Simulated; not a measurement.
# Timings for C3H9ClSi: revPBE0 and RPA@HF

C3H9ClSi (SMILES C[SiH2]C(C)Cl) has 14 atoms, and is taken here as neutral and with spin multiplicity 3, which need not be its ground state. A run at the RPA@HF/def2-SVPD level (183 basis functions) finished in 17 s, on 4 threads of an AMD EPYC 9R14 (Zen 4). Every run below took under a minute.

Neighbour distances include: C–Cl 1.73 Å, Si–C 1.79 to 1.82 Å, C–C 1.45 Å, Si–H 1.43 Å. The geometry need not be a minimum. Single point, run with an electronic-structure code. Settings: def2-SVPD (183 functions); unrestricted. RPA@HF (13 frozen orbitals) took 17 s on 4 threads of an AMD EPYC 9R14 (Zen 4). Result: energy −867.54746 hartree, correlation energy −0.85423 hartree.

Another geometry was used too. Neighbour distances include: C–Cl 1.83 Å, Si–C 1.75 to 2.01 Å, C–C 1.55 Å, Si–H 1.69 Å. No bond of normal length joins C3H6ClSi, H, H and H, which come within 1.37 Å. The geometry need not be a minimum. Single point with forces, computed with an electronic-structure code. Settings: def2-SVP (123 functions); unrestricted. revPBE0 took 2.8 s on 4 threads of an AMD EPYC 9R14 (Zen 4). Result: energy −868.57285 hartree, dipole 1.68 D.

The RPA@HF/def2-SVPD run was launched with `dft run in.yaml --threads 4 --pin off --events-out ev --progress --plain --max-ram 10444MiB`.

Times are wall-clock times, each measured once on a host shared with other jobs, which makes it rough. The program was a development build of December 2026, and later builds may differ in speed. Unless noted, its times include a search for a lower state from other starts. Results belong to these settings; their convergence is not shown here.
